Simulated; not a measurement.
# What PBE and HSE06 cost for PdCl2

The system is a crystal of composition PdCl2. A run at the HSE06 level (6 atoms, 4×4×2 k mesh) needed 73 s, on 4 threads of an Arm Neoverse V2. Every run below took under five minutes.

Cell: 6 atoms, space group P2_1/c, edges of 5.514, 3.836 and 6.455 Å, angles of 90°, 107.7° and 90°, 21.68 Å³ per atom. Single points with forces, stress and bands on a path, run with an electronic-structure code. Settings: no spin polarisation. Each run used 4 threads of an Arm Neoverse V2.

| Method | Basis | k mesh | Gap (eV) | Pressure (GPa) | Largest force (eV/Å) | Wall time | Notes |
| --- | --- | --- | --- | --- | --- | --- | --- |
| PBE | PAW, 420 eV | 6×6×4 | 0.66 | 2.8 | 0.033 | 8.3 s | also fields on a grid |
| r²SCAN | PAW, 500 eV | 6×6×4 | 0.93 | 1.1 | 0.018 | 13 s | also fields on a grid |
| HSE06 | PAW, 420 eV | 4×4×2 | 2.24 | 1.1 | 0.188 | 73 s | also fields on a grid |
| PBE0 | PAW, 420 eV | 4×4×2 | 2.99 | 1.1 | 0.182 | 75 s |  |

No ratio to PBE is drawn for r²SCAN, HSE06 or PBE0, since the runs differ in settings.

Starting cell: 6 atoms, space group P2_1/c, edges of 5.451, 3.958 and 6.455 Å, angles of 90°, 107.2° and 90°, 22.18 Å³ per atom. Relaxations of cell and atoms, run with an electronic-structure code. Settings: a 4×6×4 k mesh; no spin polarisation. Hardware for each run: 4 threads of an Arm Neoverse V2.

| Method | Basis | Relaxed volume (Å³/atom) | Gap (eV) | Wall time |
| --- | --- | --- | --- | --- |
| PBE-D4 | PAW, 420 eV | 22.24 | 0.69 | 8.5 s |
| r²SCAN+rVV10 | PAW, 500 eV | 21.68 | 0.93 | 60 s |

No cost ratio is given, since the runs differ in settings.

The HSE06 run was launched with `dft run input.yaml --threads 4 --pin off --max-ram 5529MiB --backend cpu --events-out ev --progress --plain --runs-dir out`.

Times are wall-clock times, each measured once on a host shared with other jobs, which makes it rough. The program was a development build of December 2026, and later builds may differ in speed. Gaps are read on the k mesh, which can miss the band edges. Results belong to these settings; their convergence is not shown here.
